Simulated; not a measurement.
# How long does CCSD(T) take for Rb6?

Rb6 has 6 atoms, and is taken here with a charge of +1 and with spin multiplicity 2. A run at the CCSD(T)/def2-SVP level (144 basis functions) needed 4.6 min, on 4 threads of an Intel Xeon Platinum 8488C (Sapphire Rapids), building on an earlier run. Every run below took under five minutes.

Neighbour distances: Rb–Rb 4.72 to 5.31 Å. Single points, run with an electronic-structure code. Settings: unrestricted; no search from other starts. Hardware for each run: 4 threads of an Intel Xeon Platinum 8488C (Sapphire Rapids).

| Method | Basis | Energy (hartree) | Correlation energy (hartree) | Wall time | Notes |
| --- | --- | --- | --- | --- | --- |
| PBE | def2-TZVP (198 functions) | −144.46102 | – | 7.0 s | core potential; started from an earlier run; also forces |
| r²SCAN | def2-TZVP (198 functions) | −144.53472 | – | 36 s | core potential; started from an earlier run |
| HF | STO-3G (132 functions) | −17445.72218 | – | 6.0 s |  |
| PBE0 | def2-TZVP (198 functions) | −144.45430 | – | 13 s | core potential; started from an earlier run |
| r²SCANh | def2-TZVP (198 functions) | −144.50142 | – | 41 s | core potential; started from an earlier run |
| ωB97M-V | def2-TZVP (198 functions) | −144.10023 | – | 38 s | core potential; started from an earlier run |
| MP2 | def2-TZVP (198 functions) | −143.16031 | −0.43341 | 8.5 s | no frozen orbitals; core potential; started from an earlier run |
| CCSD(T) | def2-SVP (144 functions) | −143.13294 | −0.41132 | 4.6 min | no frozen orbitals; core potential; started from an earlier run |

No ratio to PBE/def2-TZVP is drawn for the higher levels, since the runs differ in settings. ⟨S²⟩ of the unrestricted determinant reaches 2.50, against 0.75 for a pure spin state. The T1 diagnostic reaches 0.067, so coupled cluster is less dependable here than usual.

The CCSD(T)/def2-SVP run was launched with `dft run in.yaml --threads 4 --pin off --events-out ev --progress --plain --max-ram 4787MiB`.

Each time is the wall time of a single run on a host shared with other jobs, which makes it rough. The times of the program are those of a development build of December 2026. Results belong to these settings; their convergence is not shown here.
